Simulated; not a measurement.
# Timings for CH3MgSi: PBE, CCSD(T) and more

CH3MgSi has 6 atoms, and is taken here with a charge of +1 and with spin multiplicity 1. A run at the CCSD(T)/def2-TZVPP level (147 basis functions) finished in 8.5 s, on 2 threads of an Intel Xeon 6975P-C (Granite Rapids).

Neighbour distances: Si–C 1.75 Å, Mg–C 2.22 Å, Mg–H 1.67 Å, C–H 1.10 Å. Single points, computed with an electronic-structure code. Settings: def2-TZVPP (147 functions). Each run used 2 threads of an Intel Xeon 6975P-C (Granite Rapids).

| Method | Energy (hartree) | Correlation energy (hartree) | HOMO–LUMO gap (eV) | Wall time | Notes |
| --- | --- | --- | --- | --- | --- |
| PBE-D4 | −528.84751 | – | – | 0.85 s |  |
| r²SCAN-D4 | −529.08897 | – | – | 1.4 s |  |
| B3LYP-D4 | −529.22706 | – | – | 1.2 s |  |
| PBE0-D4 | −528.89525 | – | 3.80 | 1.0 s |  |
| ωB97M-V | −529.12591 | – | – | 2.9 s |  |
| CCSD(T) | −528.38014 | −0.50344 | – | 8.5 s | 7 frozen orbitals |

On like hardware and at like settings, ωB97M-V took about 2.0 times as long as r²SCAN-D4, and CCSD(T) about 5.9 times.

The CCSD(T) run was launched with `dft run in.yaml --threads 2 --pin off --events-out ev --progress --plain --max-ram 4352MiB`.

Each time is the wall time of a single run on a shared host, where other jobs can slow it. The times of the program are those of a development build of December 2026. Unless noted, its times include a search for a lower state from other starts. Results belong to these settings; their convergence is not shown here.
